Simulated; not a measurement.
# How long does PBE0 take for C4H4CuF3N2?

C4H4CuF3N2 has 14 atoms, and is taken here with a charge of −1 and with spin multiplicity 2. A run at the PBE0-D4/def2-SVP level (177 basis functions) took 16 s, on 4 threads of an Arm Neoverse V1. Every run below took under a minute.

Neighbour distances include: Cu–C 1.89 to 1.95 Å, C–F 1.38 Å, C–N 1.37 to 1.39 Å, C–C 1.37 Å. Single points, computed with an electronic-structure code. Settings: def2-SVP (177 functions); unrestricted; no search from other starts. Each one ran with 4 threads of an Arm Neoverse V1.

| Method | Energy (hartree) | Wall time | Notes |
| --- | --- | --- | --- |
| BLYP-D4 | −2203.69462 | 8.5 s | started from an earlier run |
| PBE-D4 | −2202.87358 | 9.0 s | started from an earlier run |
| PBE0-D4 | −2202.87544 | 16 s |  |

No ratio to PBE-D4 is drawn for PBE0-D4, since the runs differ in settings. The highest filled level lies above zero in at least one run, where the extra charge is then held only by the finite basis.

The PBE0-D4 run was launched with `dft run in.yaml --threads 4 --pin off --events-out ev --progress --plain --max-ram 4787MiB`.

Times are wall-clock times, each measured once on a host shared with other jobs, which makes it rough. The times of the program are those of a development build of December 2026. The results hold for the settings shown, and need not be converged.
